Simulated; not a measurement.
# MgGeN3 at 2 levels of theory: results, times and hardware

The system is a crystal of composition MgGeN3. A run at the r²SCAN level (10 atoms, 6×6×6 k mesh) took 51 s, on 1 thread of an Intel Xeon Platinum 8259CL (Cascade Lake).

Starting cell: 10 atoms, space group C2/m, edges of 5.504, 5.504 and 5.757 Å, angles of 101.6°, 101.6° and 123.3°, 13.21 Å³ per atom. Relaxation of cell and atoms, computed with an electronic-structure code. Settings: plane waves to 420 eV with PAW; a 4×4×4 k mesh; no spin polarisation. PBE took 36 s on 1 thread of an Intel Xeon Platinum 8259CL (Cascade Lake). Result: relaxed volume 13.30 Å³/atom, gap 0.86 eV.

Another cell: 10 atoms, space group C2/m, edges of 5.535, 5.535 and 5.763 Å, angles of 101.6°, 101.6° and 123.6°, 13.31 Å³ per atom. Single point with forces and stress, computed with an electronic-structure code. Settings: plane waves to 500 eV with PAW; a 6×6×6 k mesh; no spin polarisation. r²SCAN took 51 s on 1 thread of an Intel Xeon Platinum 8259CL (Cascade Lake). Result: gap 1.03 eV, pressure −4.1 GPa, largest force 0.409 eV/Å.

The r²SCAN run was launched with `dft run input.yaml --threads 1 --pin off --max-ram 2560MiB --backend cpu --events-out ev --progress --plain --runs-dir out`.

Times are wall-clock times, each measured once on a shared host, where other jobs can slow it. The times of the program are those of a development build of December 2026. Gaps are read on the k mesh, which can miss the band edges. The results hold for the settings shown, and need not be converged.
